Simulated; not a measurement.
# C4H9GeNS: results and run times by method

C4H9GeNS (SMILES S=C1CCC[N]1[GeH3]) has 16 atoms, and is taken here as neutral and with spin multiplicity 1. A run at the CCSD(T)/def2-SVP level (165 basis functions) needed 73 s, on 4 threads of an Arm Neoverse V1. Every run below took under five minutes.

Neighbour distances include: Ge–N 1.88 Å, C–S 1.65 Å, C–N 1.35 to 1.46 Å, C–C 1.51 to 1.53 Å. Single points, computed with an electronic-structure code. Each one ran with 4 threads of an Arm Neoverse V1.
- MP2 (def2-TZVPP, 371 functions; 19 frozen orbitals): 15 s; energy −2685.45881 hartree, correlation energy −1.30217 hartree
- CCSD(T) (def2-SVP, 165 functions; 19 frozen orbitals): 73 s; energy −2684.69804 hartree, correlation energy −1.17376 hartree

No ratio is drawn from the two times, since the runs differ in settings.

Another geometry was used too. Neighbour distances include: Ge–N 1.86 Å, C–S 1.64 Å, C–N 1.33 to 1.45 Å, C–C 1.50 to 1.53 Å. Single point, computed with an electronic-structure code. Settings: def2-SVP (165 functions); no search from other starts. r²SCAN-D4 took 2.9 s on 4 threads of an Arm Neoverse V1. Result: energy −2687.10275 hartree.

The CCSD(T)/def2-SVP run was launched with `dft run input.yaml --threads 4 --pin off --max-ram 7830MiB --events-out events.jsonl --progress --plain --runs-dir runs`.

Times are wall-clock times, each measured once on a host shared with other jobs, which makes it rough. The program was a development build of December 2026, and later builds may differ in speed. Unless noted, its times include a search for a lower state from other starts. The results hold for the settings shown, and need not be converged.
